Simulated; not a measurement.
# What PBE and PBE0 cost for C2H6Cl3InSe

C2H6Cl3InSe has 13 atoms, and is taken here as neutral and with spin multiplicity 3, which need not be its ground state. A run at the PBE0-D4/def2-TZVP level (307 basis functions) needed 8.5 s, on one NVIDIA H100 GPU and 2 threads of an AMD EPYC 7R13 (Zen 3).

Neighbour distances: In–Se 2.77 Å, In–Cl 2.36 to 2.39 Å, C–Se 1.96 Å, C–H 1.10 Å. Single points, computed with an electronic-structure code. Settings: def2-TZVP (307 functions); unrestricted; no search from other starts; core potential. Hardware for each run: one NVIDIA H100 GPU and 2 threads of an AMD EPYC 7R13 (Zen 3).
- PBE-D4 (started from an earlier run): 12 s; energy −4051.19685 hartree
- r²SCAN-D4 (started from an earlier run): 12 s; energy −4052.13577 hartree
- PBE0-D4: 8.5 s; energy −4051.37614 hartree

No ratio to PBE-D4 is drawn for r²SCAN-D4 or PBE0-D4, because of different settings or a start from an earlier run.

The PBE0-D4 run was launched with `dft run in.yaml --threads 2 --pin off --events-out ev --progress --plain --max-ram 32768MiB --backend cuda --devices 0, --max-vram 18GiB`.

Times are wall-clock times, each measured once on a shared host, where other jobs can slow it. Other jobs may have used the GPU too. The times of the program are those of a development build of December 2026. Results belong to these settings; their convergence is not shown here.
